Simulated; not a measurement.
What PBE and CCSD(T) cost for CH3BClSi

CH3BClSi has 7 atoms, and is taken here with a charge of +1 and with spin multiplicity 1. A run at the CCSD(T)/def2-TZVPP level (188 basis functions) finished in 29 s, on 2 threads of an Arm Neoverse V2. Every run below took under a minute.

Neighbour distances include: C–Cl 1.71 Å, Si–C 1.77 Å, B–Si 2.21 Å, B–C 1.45 Å. Single points, computed with an electronic-structure code. Settings: def2-TZVPP (188 functions). Each run used 2 threads of an Arm Neoverse V2.

Method     Energy (hartree)  Correlation energy (hartree)  HOMO–LUMO gap (eV)  Wall time  Notes
PBE-D4     −813.67467        –                             –                   1.6 s
r²SCAN-D4  −813.99374        –                             –                   3.7 s
B3LYP-D4   −814.14162        –                             –                   2.4 s
PBE0-D4    −813.74132        –                             6.07                2.4 s
ωB97M-V    −814.02356        –                             –                   7.5 s
CCSD(T)    −812.99707        −0.61905                      –                   29 s       12 frozen orbitals

With matching settings and hardware, r²SCAN-D4 took about 2.2 times as long as PBE-D4, ωB97M-V about 4.6 times and CCSD(T) about 17 times.

The CCSD(T) run was launched with:
    dft run in.yaml --threads 2 --pin off --events-out ev --progress --plain --max-ram 4352MiB

Each time is the wall time of a single run on a host shared with other jobs, which makes it rough. The program was a development build of December 2026, and later builds may differ in speed. Unless noted, its times include a search for a lower state from other starts. Results belong to these settings; their convergence is not shown here.
